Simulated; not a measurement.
# What PBE and HSE06 cost for Sn15S17

The system is a supercell of composition Sn15S17 with a charge of +1 per cell. A run at the HSE06 level (32 atoms, 1×1×1 shifted k mesh) took 3.8 min, on 8 threads of an Arm Neoverse V1, building on an earlier run. Every run below took under five minutes.

Cell: 32 atoms, edges of 11.457, 8.049 and 8.905 Å, angles of 90°, 25.66 Å³ per atom. Single points with forces, computed with an electronic-structure code. Settings: a 1×1×1 shifted k mesh; spin-polarised; total moment held. Each run used 8 threads of an Arm Neoverse V1.
- LDA (plane waves to 420 eV with PAW (an earlier set)): 12 s; gap 0.18 eV, largest force 0.248 eV/Å, net moment 1.00 μB
- PBE (plane waves to 550 eV with PAW (an earlier set)): 19 s; gap 0.23 eV, largest force 0.041 eV/Å, net moment 1.00 μB
- r²SCAN (plane waves to 500 eV with PAW (an earlier set)): 26 s; gap 0.35 eV, largest force 0.287 eV/Å, net moment 1.00 μB
- HSE06 (plane waves to 420 eV with PAW (an earlier set); started from an earlier run; also populations, field gradients and analysis of states): 3.8 min; largest force 0.520 eV/Å

No ratio to PBE is drawn for r²SCAN or HSE06, since the runs differ in settings. At one k point in this cell, the results of HSE06 may be off.

The HSE06 run was launched with `dft run input.yaml --threads 8 --pin off --max-ram 18841MiB --backend cpu --events-out ev --progress --plain --runs-dir out`.

Each time is the wall time of a single run on a shared host, where other jobs can slow it. The times of the program are those of a development build of December 2026. With spin, its times can include a search for a lower state. Gaps lie between the cell's highest filled and lowest empty level on the k mesh. The 1×1×1 mesh is coarse, and a denser one would cost more. The results hold for the settings shown, and need not be converged.
